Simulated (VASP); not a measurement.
# Ag3In: results and run times by method

The system is a crystal of composition Ag3In. A run at the r²SCAN level (4 atoms, 10×10×3 k mesh) needed 7.1 min in VASP, with 1 MPI rank on an AMD EPYC (Zen 5). Every run below took under ten minutes.

Cell: 4 atoms, space group Cmmm, edges of 3.025, 3.025 and 9.860 Å, angles of 90°, 90° and 118.3°, 19.86 Å³ per atom. Single points with forces and stress, run with VASP 6.6.1. Settings: a 10×10×3 k mesh; no spin polarisation.

| Method | Basis | Gap (eV) | Pressure (GPa) | Largest force (eV/Å) | Wall time | Hardware |
| --- | --- | --- | --- | --- | --- | --- |
| LDA | PAW (Ag, In_d), 500 eV | none | −9.0 | 0.157 | 57 s | 1 MPI rank, Intel Xeon Platinum 8488C (Sapphire Rapids) |
| PBEsol | PAW (Ag, In_d), 520 eV | none | −5.8 | 0.106 | 3.5 min | 1 MPI rank, Intel Xeon Platinum 8175M (Skylake) |
| r²SCAN | PAW (Ag, In_d), 550 eV | none | −2.9 | 0.096 | 7.1 min | 1 MPI rank, AMD EPYC (Zen 5) |

No ratio to LDA is drawn for r²SCAN, since the runs differ in hardware and settings. The time of r²SCAN includes a first step with PBE, which took 88 s.

Each step of the r²SCAN run was launched with `mpirun -np 1 vasp_std > vasp.out`.

Times are wall-clock times, each measured once on a host shared with other jobs, which makes it rough. The results hold for the settings shown, and need not be converged.
